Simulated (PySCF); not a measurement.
# How long does PBE0 take for C6H12GeO?

C6H12GeO (SMILES COCC1=C[CH2][GeH2][CH2]1) has 20 atoms, and is taken here as neutral and with spin multiplicity 1. An NMR calculation at the PBE0/pcSseg-1 level (220 basis functions) finished in 75 s in PySCF, on 1 thread of an Arm Neoverse N1. Every run below took under five minutes.

Neighbour distances include: Ge–C 1.97 Å, C–O 1.39 to 1.40 Å, C–C 1.34 to 1.51 Å, Ge–H 1.54 Å. NMR calculations, computed with PySCF 2.14.0 (with in-house routines). Settings: pcSseg-1 (220 functions); density fitting. Each run used 1 thread of an Arm Neoverse N1.

| Method | Mean C shielding (ppm) | Mean H shielding (ppm) | HOMO–LUMO gap (eV) | Wall time | Notes |
| --- | --- | --- | --- | --- | --- |
| CAM-B3LYP | 105.3 | 28.13 | 9.81 | 1.7 min |  |
| PBE0 | 108.3 | 27.92 | 7.35 | 75 s | continuum solvent, methanol |

No cost ratio is given, since the runs differ in settings.

Each time is the wall time of a single run on a shared host, where other jobs can slow it. Results belong to these settings; their convergence is not shown here.
